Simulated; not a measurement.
# What PBE and r²SCAN cost for C2NH3

The system is a periodic cell of composition C2NH3. A relaxation of cell and atoms at the r²SCAN level (24 atoms, 6×4×4 k mesh) needed 4.3 min, on 8 threads of an Intel Xeon at 2.7 GHz. Every run below took under five minutes.

Starting cell: 24 atoms, space group P2_1/c, edges of 4.102, 8.244 and 7.970 Å, angles of 90°, 100.1° and 90°, 11.06 Å³ per atom. Relaxations of cell and atoms, run with an electronic-structure code. Further output: fields on a grid. Settings: plane waves to 600 eV with PAW; a 6×4×4 k mesh; no spin polarisation.

| Method | Relaxed volume (Å³/atom) | Gap (eV) | Wall time | Hardware |
| --- | --- | --- | --- | --- |
| PBE-D3(BJ) | 10.23 | 6.73 | 2.2 min | 8 threads, Intel Xeon |
| r²SCAN | 10.29 | 7.29 | 4.3 min | 8 threads, Intel Xeon at 2.7 GHz |

No ratio is drawn from the two times, since the runs differ in hardware. The cell relaxes to 10.29 Å³ per atom with r²SCAN, against 10.23 with PBE-D3(BJ).

The r²SCAN run was launched with `dft run input.yaml --threads 8 --pin off --max-ram 16384MiB --backend cpu --events-out ev --progress --plain --runs-dir out`.

Each time is the wall time of a single run on a host shared with other jobs, which makes it rough. The program was a development build of December 2026, and later builds may differ in speed. Gaps are read on the k mesh, which can miss the band edges. Results belong to these settings; their convergence is not shown here.
